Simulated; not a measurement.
CuGeSiH3 at 2 levels of theory: results, times and hardware

CuGeSiH3 has 6 atoms, and is taken here as neutral and with spin multiplicity 1. A run at the r²SCAN-D4/def2-SVP level (96 basis functions) needed 2.6 s, on 2 threads of an Intel Xeon Platinum 8488C (Sapphire Rapids). Every run below took under ten seconds.

Neighbour distances include: Cu–Ge 2.72 Å, Ge–Si 2.40 Å, Cu–Si 2.90 Å, Ge–H 1.65 Å. Single points, computed with an electronic-structure code. Each one ran with 2 threads of an Intel Xeon Platinum 8488C (Sapphire Rapids).

Method     Basis                    Energy (hartree)  HOMO–LUMO gap (eV)  Wall time  Notes
r²SCAN-D4  def2-SVP (96 functions)  −4008.06897       1.15                2.6 s      no search from other starts
HF         STO-3G (48 functions)    −3959.27440       –                   4.5 s

No ratio is drawn from the two times, since the runs differ in settings.

The r²SCAN-D4/def2-SVP run was launched with:
    dft run input.yaml --threads 2 --pin off --max-ram 4350MiB --events-out events.jsonl --progress --plain --runs-dir runs

Each time is the wall time of a single run on a shared host, where other jobs can slow it. The times of the program are those of a development build of December 2026. Unless noted, its times include a search for a lower state from other starts. The results hold for the settings shown, and need not be converged.
